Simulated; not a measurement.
# BSiHS at 2 levels of theory: results, times and hardware

BSiHS (SMILES B1[Si]=[S]1) has 4 atoms, and is taken here as neutral and with spin multiplicity 3, which need not be its ground state. A run at the CCSD(T)/def2-TZVPP level (129 basis functions) finished in 22 s, on 1 thread of an Intel Xeon 6975P-C (Granite Rapids). Every run below took under a minute.

Neighbour distances: Si–S 2.36 Å, B–S 1.72 Å, B–Si 2.04 Å, B–H 1.19 Å. Single point, computed with an electronic-structure code. Settings: def2-TZVPP (129 functions); unrestricted. CCSD(T) (11 frozen orbitals) took 22 s on 1 thread of an Intel Xeon 6975P-C (Granite Rapids). Result: energy −712.09889 hartree, correlation energy −0.40145 hartree.

Another geometry was used too. Neighbour distances: Si–S 2.18 Å, B–S 1.77 Å, B–Si 1.97 Å, B–H 1.19 Å. Single point, run with an electronic-structure code. Settings: def2-TZVPD (135 functions); unrestricted. PBE0 took 6.0 s on 1 thread of an Intel Xeon 6975P-C (Granite Rapids). Result: energy −712.79403 hartree.

The CCSD(T)/def2-TZVPP run was launched with `dft run input.yaml --threads 1 --pin off --max-ram 2610MiB --events-out events.jsonl --progress --plain --runs-dir runs`.

Each time is the wall time of a single run on a host shared with other jobs, which makes it rough. The times of the program are those of a development build of December 2026. Unless noted, its times include a search for a lower state from other starts. Results belong to these settings; their convergence is not shown here.
